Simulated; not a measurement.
The cost of calculations on CH6BFSeSi

CH6BFSeSi has 11 atoms, and is taken here as neutral and with spin multiplicity 3, which need not be its ground state. A run at the PBE0-DH/def2-SVPD level (176 basis functions) needed 31 s, on 4 threads of an Arm Neoverse V1. Every run below took under a minute.

Neighbour distances include: Si–Se 2.40 Å, B–Se 2.26 Å, Si–F 1.60 Å, Si–C 1.85 Å. Single points with forces, run with an electronic-structure code. Settings: unrestricted. Hardware for each run: 4 threads of an Arm Neoverse V1.

Method   Basis                      Energy (hartree)  Dipole (D)  Wall time  Notes
B3LYP5   STO-3G (48 functions)      −2824.71076       1.53        1.6 s
PBE0-DH  def2-SVPD (176 functions)  −2856.14141       –           31 s       17 frozen orbitals

No cost ratio is given, since the runs differ in settings.

The PBE0-DH/def2-SVPD run was launched with:
    dft run in.yaml --threads 4 --pin off --events-out ev --progress --plain --max-ram 10444MiB

Each time is the wall time of a single run on a host shared with other jobs, which makes it rough. The times of the program are those of a development build of December 2026. Unless noted, its times include a search for a lower state from other starts. Results belong to these settings; their convergence is not shown here.
